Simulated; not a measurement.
# Timings for C3H3F3O: wPBEh and BHLYP

C3H3F3O (SMILES O=CCC(F)(F)F) has 10 atoms, and is taken here as neutral and with spin multiplicity 3, which need not be its ground state. A run at the BHLYP-D3(BJ)/def2-mTZVP level (147 basis functions) needed 3.8 s, on 4 threads of an Arm Neoverse V2. Every run below took under ten seconds.

Neighbour distances: C–F 1.34 Å, C–O 1.20 Å, C–C 1.51 Å, C–H 1.09 to 1.11 Å. Single point with forces, run with an electronic-structure code. Settings: def2-mTZVP (147 functions); unrestricted. BHLYP-D3(BJ) took 3.8 s on 4 threads of an Arm Neoverse V2. Result: energy −490.72535 hartree, dipole 1.41 D.

Another geometry was used too. Neighbour distances: C–F 1.33 to 1.36 Å, C–O 1.26 Å, C–C 1.44 to 1.49 Å, C–H 1.04 to 1.13 Å. The geometry need not be a minimum. Single point with forces, computed with an electronic-structure code. Settings: pcseg-2 (252 functions); unrestricted. wPBEh took 8.0 s on 4 threads of an Arm Neoverse V2. Result: energy −490.49992 hartree, dipole 1.47 D.

The BHLYP-D3(BJ)/def2-mTZVP run was launched with `dft run in.yaml --threads 4 --pin off --events-out ev --progress --plain --max-ram 10444MiB`.

Each time is the wall time of a single run on a host shared with other jobs, which makes it rough. The times of the program are those of a development build of December 2026. Unless noted, its times include a search for a lower state from other starts. Results belong to these settings; their convergence is not shown here.
